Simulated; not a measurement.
# Timings for RbYTe2: PBE, HSE06 and more

The system is a crystal of composition RbYTe2. A run at the HSE06 level (8 atoms, 6×6×2 k mesh) finished in 4.6 min, on 4 threads of an Intel Xeon 6975P-C (Granite Rapids). Every run below took under ten minutes.

Cell: 8 atoms, space group P6_3/mmc, edges of 4.514, 4.514 and 17.053 Å, angles of 90°, 90° and 120°, 37.61 Å³ per atom. Single points with forces, stress and bands on a path, run with an electronic-structure code. Settings: a 6×6×2 k mesh; no spin polarisation.
- PBE (plane waves to 420 eV with PAW): 11 s on 2 threads of an Arm Neoverse V1; gap 1.38 eV, pressure 0.2 GPa, largest force 0.006 eV/Å
- r²SCAN (plane waves to 500 eV with PAW; also fields on a grid): 8.1 s on 4 threads of an Intel Xeon 6975P-C (Granite Rapids); gap 1.74 eV, pressure 0.0 GPa, largest force 0.000 eV/Å
- HSE06 (plane waves to 420 eV with PAW): 4.6 min on 4 threads of an Intel Xeon 6975P-C (Granite Rapids); gap 2.09 eV, pressure −0.2 GPa, largest force 0.059 eV/Å
- PBE0 (plane waves to 420 eV with PAW): 5.0 min on 4 threads of an Intel Xeon 6975P-C (Granite Rapids); gap 2.74 eV, pressure −0.2 GPa, largest force 0.053 eV/Å

No ratio to PBE is drawn for r²SCAN, HSE06 or PBE0, since the runs differ in hardware or settings. From PBE to HSE06 the gap goes from 1.38 to 2.09 eV.

Starting cell: 8 atoms, space group P6_3/mmc, edges of 4.523, 4.523 and 17.136 Å, angles of 90°, 90° and 120°, 37.96 Å³ per atom. Relaxation of cell and atoms, run with an electronic-structure code. Settings: plane waves to 500 eV with PAW; a 6×6×2 k mesh; no spin polarisation. r²SCAN took 23 s on 4 threads of an Intel Xeon 6975P-C (Granite Rapids). Result: relaxed volume 37.61 Å³/atom, gap 1.74 eV.

The HSE06 run was launched with `dft run input.yaml --threads 4 --pin off --max-ram 5529MiB --backend cpu --events-out ev --progress --plain --runs-dir out`.

Times are wall-clock times, each measured once on a host shared with other jobs, which makes it rough. The times of the program are those of a development build of December 2026. Gaps are read on the k mesh, which can miss the band edges. Results belong to these settings; their convergence is not shown here.
